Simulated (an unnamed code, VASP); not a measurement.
Al16As16: results and run times by method

The system is a slab of composition Al16As16. A run at the HSE06 level (32 atoms, 3×4×1 k mesh) finished in 59 s in the unnamed code, on one NVIDIA GB300 GPU and 8 threads of an Arm Neoverse V2.

Cell: 32 atoms, edges of 6.579, 4.004 and 38.429 Å, angles of 90°. Single point with forces, populations and analysis of states, computed with the unnamed code. Settings: plane waves to 420 eV with PAW; a 3×4×1 k mesh; no spin polarisation. HSE06 took 59 s on one NVIDIA GB300 GPU and 8 threads of an Arm Neoverse V2. Result: gap 2.17 eV, largest force 0.152 eV/Å.

The cell is the same as above. Single point with forces, stress and fields on a grid, computed with VASP 6.6.1. Settings: plane waves to 400 eV with PAW (Al, As); a 4×6×1 k mesh; no spin polarisation; PBEsol. Result: gap 1.48 eV, largest force 0.043 eV/Å.

The HSE06 run was launched with:
    dft run in.yaml --threads 8 --pin off --max-ram 118750MiB --runs-dir r --events-out ev --progress --plain --backend cuda --devices 0,

Each time is the wall time of a single run on a host shared with other jobs, which makes it rough. Other jobs may have used the GPU too. The times of the unnamed code are those of a development build of December 2026. Gaps lie between the cell's highest filled and lowest empty level on the k mesh. Results belong to these settings; their convergence is not shown here.
